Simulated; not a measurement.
What PBE and r²SCAN cost for Si2BiTe5

The system is a crystal of composition Si2BiTe5. A run at the r²SCAN level (8 atoms, 12×12×2 k mesh) took 2.7 min, on 1 thread of an Intel Xeon at 2.5 GHz (Skylake/Cascade Lake). Every run below took under five minutes.

Cell: 8 atoms, space group P3m1, edges of 3.998, 3.998 and 17.200 Å, angles of 90°, 90° and 120°, 29.76 Å³ per atom. Single points with forces and stress, run with an electronic-structure code. Settings: no spin polarisation. Each one ran with 1 thread of an Intel Xeon at 2.5 GHz (Skylake/Cascade Lake).

Method  Basis        k mesh   Gap (eV)  Pressure (GPa)  Largest force (eV/Å)  Wall time
PBE     PAW, 420 eV  6×6×2    none      0.0             0.046                 27 s
r²SCAN  PAW, 500 eV  12×12×2  none      −0.6            0.312                 2.7 min

No cost ratio is given, since the runs differ in settings.

The r²SCAN run was launched with:
    dft run input.yaml --threads 1 --pin off --max-ram 2560MiB --backend cpu --events-out ev --progress --plain --runs-dir out

Each time is the wall time of a single run on a shared host, where other jobs can slow it. The times of the program are those of a development build of December 2026. Results belong to these settings; their convergence is not shown here.
